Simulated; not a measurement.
# How long does r²SCAN take for Ge2NH4Cl?

Ge2NH4Cl (SMILES [NH2][GeH2][Ge][Cl]) has 8 atoms, and is taken here as neutral and with spin multiplicity 1. A run at the r²SCAN-D4/def2-SVP level (116 basis functions) needed 2.9 s, on 2 threads of an Arm Neoverse V2. Every run below took under ten seconds.

Neighbour distances include: Ge–Ge 2.57 Å, Ge–Cl 2.13 Å, Ge–N 1.85 Å, Ge–H 1.53 Å. Single points, computed with an electronic-structure code. Hardware for each run: 2 threads of an Arm Neoverse V2.

| Method | Basis | Energy (hartree) | HOMO–LUMO gap (eV) | Wall time | Notes |
| --- | --- | --- | --- | --- | --- |
| r²SCAN-D4 | def2-SVP (116 functions) | −4670.61092 | 1.26 | 2.9 s | no search from other starts |
| HF | STO-3G (54 functions) | −4614.19396 | – | 0.34 s |  |

No cost ratio is given, since the runs differ in settings.

The r²SCAN-D4/def2-SVP run was launched with `dft run input.yaml --threads 2 --pin off --max-ram 4350MiB --events-out events.jsonl --progress --plain --runs-dir runs`.

Each time is the wall time of a single run on a shared host, where other jobs can slow it. The times of the program are those of a development build of December 2026. Unless noted, its times include a search for a lower state from other starts. The results hold for the settings shown, and need not be converged.
